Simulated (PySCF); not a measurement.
C6H7NSe at 2 levels of theory: results, times and hardware

C6H7NSe (SMILES [SeH]Cc1ccncc1) has 15 atoms, and is taken here as neutral and with spin multiplicity 1. An NMR calculation at the PBE0/pcSseg-1 level (195 basis functions) needed 32 s in PySCF, on 1 thread of an Arm Neoverse V1.

Neighbour distances include: C–Se 1.99 Å, C–N 1.32 Å, C–C 1.39 to 1.49 Å, Se–H 1.45 Å. NMR calculations, computed with PySCF 2.14.0 (with in-house routines). Settings: pcSseg-1 (195 functions); density fitting. Each one ran with 1 thread of an Arm Neoverse V1.

Method  Mean C shielding (ppm)  Mean H shielding (ppm)  HOMO–LUMO gap (eV)  Wall time  Notes
BLYP    52.0                    26.00                   3.46                42 s
PBE0    60.3                    25.74                   5.54                32 s       also field gradients

No cost ratio is given, since the runs differ in settings.

Each time is the wall time of a single run on a host shared with other jobs, which makes it rough. The results hold for the settings shown, and need not be converged.
